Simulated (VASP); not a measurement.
# What PBE and HSE06 cost for CuS

The system is a crystal of composition CuS. A run at the HSE06 level (2 atoms, 6×6×4 k mesh) took 36 min in VASP, with 1 MPI rank on an Intel Xeon.

Cell: 2 atoms, space group P3m1, edges of 3.623, 3.623 and 5.320 Å, angles of 90°, 90° and 120°, 30.24 Å³ per atom. Single points with forces and stress, run with VASP 6.6.1. Settings: no spin polarisation.
- PBE (plane waves to 520 eV with PAW (Cu, S); 9×9×5 mesh): 43 s with 1 MPI rank on an Intel Xeon Platinum 8259CL (Cascade Lake); no gap, pressure 1.6 GPa, largest force 0.062 eV/Å
- r²SCAN (plane waves to 660 eV with PAW (Cu, S); 7×7×5 mesh; also fields on a grid): 2.2 min with 1 MPI rank on an AMD EPYC (Zen 5); no gap, pressure 0.2 GPa, largest force 0.108 eV/Å
- HSE06 (plane waves to 520 eV with PAW (Cu, S); 6×6×4 mesh; also fields on a grid): 36 min with 1 MPI rank on an Intel Xeon; no gap, pressure 0.6 GPa, largest force 0.049 eV/Å

No ratio to PBE is drawn for r²SCAN or HSE06, since the runs differ in hardware and settings. The times of r²SCAN and HSE06 include a first step with PBE, which took 31 s and 17 s.

Each step of the HSE06 run was launched with `mpirun -np 1 vasp_std > vasp.out`.

Each time is the wall time of a single run on a host shared with other jobs, which makes it rough. Results belong to these settings; their convergence is not shown here.
